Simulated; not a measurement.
# How long does HSE06 take for Ga15N17?

The system is a supercell of composition Ga15N17. A run at the HSE06 level (32 atoms, 1×1×1 shifted k mesh) took 29 s, on one NVIDIA H100 GPU and 2 threads of an AMD EPYC 7R13 (Zen 3), building on an earlier run. Every run below took under a minute.

Cell: 32 atoms, edges of 6.437, 6.437 and 10.487 Å, angles of 90°, 90° and 120°, 11.76 Å³ per atom. Single points with forces, computed with an electronic-structure code. Settings: a 1×1×1 shifted k mesh; no spin polarisation. Each one ran with one NVIDIA H100 GPU and 2 threads of an AMD EPYC 7R13 (Zen 3).

| Method | Basis | Gap (eV) | Largest force (eV/Å) | Wall time | Notes |
| --- | --- | --- | --- | --- | --- |
| PBE | PAW (an earlier set), 550 eV | 1.76 | 0.032 | 1.6 s |  |
| r²SCAN | PAW (an earlier set), 500 eV | 1.96 | 0.997 | 6.1 s |  |
| HSE06 | PAW (an earlier set), 420 eV | 2.81 | 2.324 | 29 s | started from an earlier run; also populations and analysis of states |

No ratio to PBE is drawn for r²SCAN or HSE06, since the runs differ in settings. At one k point in this cell, the results of HSE06 may be off.

Times are wall-clock times, each measured once on a host shared with other jobs, which makes it rough. Other jobs may have used the GPU too. The times of the program are those of a development build of December 2026. Gaps lie between the cell's highest filled and lowest empty level on the k mesh. The 1×1×1 mesh is coarse, and a denser one would cost more. The results hold for the settings shown, and need not be converged.
